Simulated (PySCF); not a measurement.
# What PBE and B3LYP cost for GePH4F

GePH4F (SMILES [F][GeH2][PH2]) has 7 atoms, and is taken here as neutral and with spin multiplicity 1. An NMR calculation at the B3LYP/pcSseg-2 level (198 basis functions) took 15 s in PySCF, on 1 thread of an Arm Neoverse V2.

Neighbour distances: Ge–P 2.32 Å, Ge–F 1.75 Å, Ge–H 1.54 Å, P–H 1.43 Å. NMR calculations, computed with PySCF 2.14.0 (with in-house routines). Settings: pcSseg-2 (198 functions); density fitting. Each one ran with 1 thread of an Arm Neoverse V2.

| Method | Mean H shielding (ppm) | HOMO–LUMO gap (eV) | Wall time |
| --- | --- | --- | --- |
| BLYP | 27.27 | 5.57 | 16 s |
| PBE | 27.03 | 5.64 | 16 s |
| B3LYP | 27.42 | 7.12 | 15 s |
| PBE0 | 27.28 | 7.58 | 14 s |
| WP04 | 28.07 | 6.81 | 13 s |

At the same numerical settings on the same kind of machine, B3LYP took about as long as PBE. No ratio to PBE is drawn for PBE0 or WP04, because of possibly different loads on the hosts.

Each time is the wall time of a single run on a host shared with other jobs, which makes it rough. The results hold for the settings shown, and need not be converged.
